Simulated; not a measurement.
# The cost of calculations on B5N4

B5N4 has 9 atoms, and is taken here with a charge of +1 and with spin multiplicity 1. A run at the CCSD(T)/def2-SVP level (126 basis functions) finished in 4.2 s, on 4 threads of an Intel Xeon 6975P-C (Granite Rapids), building on an earlier run. Every run below took under ten seconds.

Neighbour distances: B–N 1.29 to 1.48 Å, B–B 1.75 to 2.05 Å. Single points, run with an electronic-structure code. Settings: no search from other starts; started from an earlier run. Each run used 4 threads of an Intel Xeon 6975P-C (Granite Rapids).

| Method | Basis | Energy (hartree) | Correlation energy (hartree) | HOMO–LUMO gap (eV) | Wall time | Notes |
| --- | --- | --- | --- | --- | --- | --- |
| PBE-D4 | def2-TZVP (279 functions) | −342.65043 | – | 2.88 | 1.8 s | also forces |
| r²SCAN-D4 | def2-TZVP (279 functions) | −342.88147 | – | 3.35 | 2.5 s |  |
| PBE0-D4 | def2-TZVP (279 functions) | −342.65776 | – | 5.09 | 2.1 s |  |
| ωB97M-V | def2-TZVP (279 functions) | −342.99528 | – | 9.45 | 5.5 s |  |
| ωB97X-V | def2-TZVP (279 functions) | −342.96808 | – | 9.71 | 4.8 s |  |
| MP2 | def2-TZVP (279 functions) | −342.23802 | −1.19283 | – | 3.0 s | 9 frozen orbitals |
| CCSD(T) | def2-SVP (126 functions) | −341.73239 | −1.06380 | – | 4.2 s | 9 frozen orbitals |

No ratio to PBE-D4/def2-TZVP is drawn for the higher levels, since the runs differ in settings.

The CCSD(T)/def2-SVP run was launched with `dft run in.yaml --threads 4 --pin off --events-out ev --progress --plain --max-ram 4787MiB`.

Each time is the wall time of a single run on a shared host, where other jobs can slow it. The times of the program are those of a development build of December 2026. Results belong to these settings; their convergence is not shown here.
